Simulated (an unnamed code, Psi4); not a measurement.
# SbClF: results and run times by method

SbClF has 3 atoms, and is taken here with a charge of +1 and with spin multiplicity 1. A run at the full CI/STO-3G level (41 basis functions) finished in 1.9 s in the unnamed code, on 1 thread of an Arm Neoverse V1.

Neighbour distances: Sb–Cl 2.33 Å, Sb–F 1.91 Å. Single points, computed with the unnamed code. Settings: STO-3G (41 functions). Each one ran with 1 thread of an Arm Neoverse V1.

| Method | Energy (hartree) | Correlation energy (hartree) | Wall time | Notes |
| --- | --- | --- | --- | --- |
| PBE | −6805.90572 | – | 2.4 s |  |
| SVWN5 | −6798.77565 | – | 1.4 s |  |
| r²SCAN | −6806.97015 | – | 6.3 s |  |
| HF | −6803.77459 | – | 0.54 s |  |
| HSE06 | −6806.32396 | – | 2.6 s |  |
| PBE0 | −6806.31048 | – | 2.1 s |  |
| ωB97M-V | −6806.97048 | – | 30 s |  |
| B2PLYP | −6806.06637 | – | 3.3 s | 24 frozen orbitals |
| MP2 | −6803.84923 | −0.07464 | 0.81 s | 24 frozen orbitals |
| RPA@PBE | −6803.93426 | −0.21160 | 3.6 s | 24 frozen orbitals |
| CCSD(T) | −6803.87746 | −0.10288 | 0.87 s | 24 frozen orbitals |
| CCSDT | −6803.87917 | −0.10458 | 1.4 s | 24 frozen orbitals |
| CCSDT(Q) | −6803.88196 | −0.10737 | 1.9 s | 24 frozen orbitals |
| full CI | −6803.88029 | – | 1.9 s | 24 frozen orbitals |

At the same numerical settings on the same kind of machine, ωB97M-V took about 21 times as long as SVWN5, B2PLYP about 2.4 times and RPA@PBE about 2.6 times. No ratio to SVWN5 is drawn for some of the others, because of different settings or searches for a lower state. CCSDT(Q) lies 4.50 millihartree below CCSD(T).

The geometry is the same as above. Single points, run with Psi4 1.11. Settings: def2-SVP (58 functions); core potential. Each one ran with 1 thread of an Intel Xeon at 2.5 GHz (Skylake/Cascade Lake).

| Method | Energy (hartree) | Correlation energy (hartree) | HOMO–LUMO gap (eV) | Notes |
| --- | --- | --- | --- | --- |
| r²SCAN | −799.82090 | – | 2.98 | also forces |
| ωB97M-V | −799.71209 | – | 8.85 |  |
| B2PLYP | −799.30374 | – | – | 10 frozen orbitals; density fitting for correlation |
| MP3 | −798.13379 | −0.43014 | – | 10 frozen orbitals |

No ratio to r²SCAN is drawn for ωB97M-V, B2PLYP or MP3, since the runs differ in settings. A busy host probably lengthened the run of r²SCAN.

The full CI/STO-3G run was launched with `dft run in.yaml --threads 1 --pin off --max-ram 2610MiB --events-out events.jsonl --progress --plain --runs-dir runs`.

Each time is the wall time of a single run on a shared host, where other jobs can slow it. The unnamed code was a development build of December 2026, and later builds may differ in speed. Unless noted, its times include a search for a lower state from other starts. Results belong to these settings; their convergence is not shown here.
